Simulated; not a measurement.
# The cost of calculations on C16H10

C16H10 (SMILES c1ccc2cc3ccccc4cc(c1)c2c43) has 26 atoms, and is taken here as neutral and with spin multiplicity 1. A run at the MP2/def2-SVP level (274 basis functions) finished in 27 s, on 4 threads of an Arm Neoverse V2, building on an earlier run. Every run below took under a minute.

Neighbour distances: C–C 1.37 to 1.44 Å, C–H 1.10 Å. Single points, computed with an electronic-structure code. Hardware for each run: 4 threads of an Arm Neoverse V2.
- PBE-D4 (def2-SVP, 274 functions; no search from other starts; started from an earlier run): 5.5 s; energy −614.49834 hartree, HOMO–LUMO gap 1.81 eV
- r²SCAN-D4 (def2-TZVP, 556 functions; no search from other starts; started from an earlier run; also forces): 36 s; energy −615.53830 hartree, HOMO–LUMO gap 1.97 eV
- B3LYP-D3(BJ)-ATM (def2-SVPD, 400 functions; no search from other starts; also forces): 31 s; energy −615.31333 hartree
- HSE06-D3(BJ)-ATM (6-31G*, 244 functions): 9.0 s; energy −614.93119 hartree
- PBE0-D4 (def2-SVP, 274 functions; no search from other starts; started from an earlier run): 11 s; energy −614.53903 hartree, HOMO–LUMO gap 3.32 eV
- MP2 (def2-SVP, 274 functions; 16 frozen orbitals; no search from other starts; started from an earlier run): 27 s; energy −613.25998 hartree, correlation energy −2.08628 hartree

No ratio to PBE-D4/def2-SVP is drawn for the higher levels, because of different settings or a start from an earlier run.

The MP2/def2-SVP run was launched with `dft run in.yaml --threads 4 --pin off --events-out ev --progress --plain --max-ram 6963MiB`.

Each time is the wall time of a single run on a host shared with other jobs, which makes it rough. The program was a development build of December 2026, and later builds may differ in speed. Unless noted, its times include a search for a lower state from other starts. Results belong to these settings; their convergence is not shown here.
